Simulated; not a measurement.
What HF and r²SCAN cost for C5H12Ge

C5H12Ge (SMILES C[CH2][GeH2][CH]1CC1) has 18 atoms, and is taken here as neutral and with spin multiplicity 1. A run at the r²SCAN-D4/def2-SVP level (162 basis functions) finished in 2.0 s, on 4 threads of an Intel Xeon Platinum 8259CL (Cascade Lake). Every run below took under ten seconds.

Neighbour distances: Ge–C 1.96 to 1.98 Å, C–C 1.49 to 1.52 Å, Ge–H 1.51 Å, C–H 1.08 to 1.09 Å. Single points, computed with an electronic-structure code. Each run used 4 threads of an Intel Xeon Platinum 8259CL (Cascade Lake).

Method     Basis                     Energy (hartree)  Wall time  Notes
r²SCAN-D4  def2-SVP (162 functions)  −2274.18721       2.0 s      no search from other starts
HF         STO-3G (55 functions)     −2245.77709       0.36 s

No ratio is drawn from the two times, since the runs differ in settings.

The r²SCAN-D4/def2-SVP run was launched with:
    dft run input.yaml --threads 4 --pin off --max-ram 7830MiB --events-out events.jsonl --progress --plain --runs-dir runs

Each time is the wall time of a single run on a host shared with other jobs, which makes it rough. The times of the program are those of a development build of December 2026. Unless noted, its times include a search for a lower state from other starts. The results hold for the settings shown, and need not be converged.
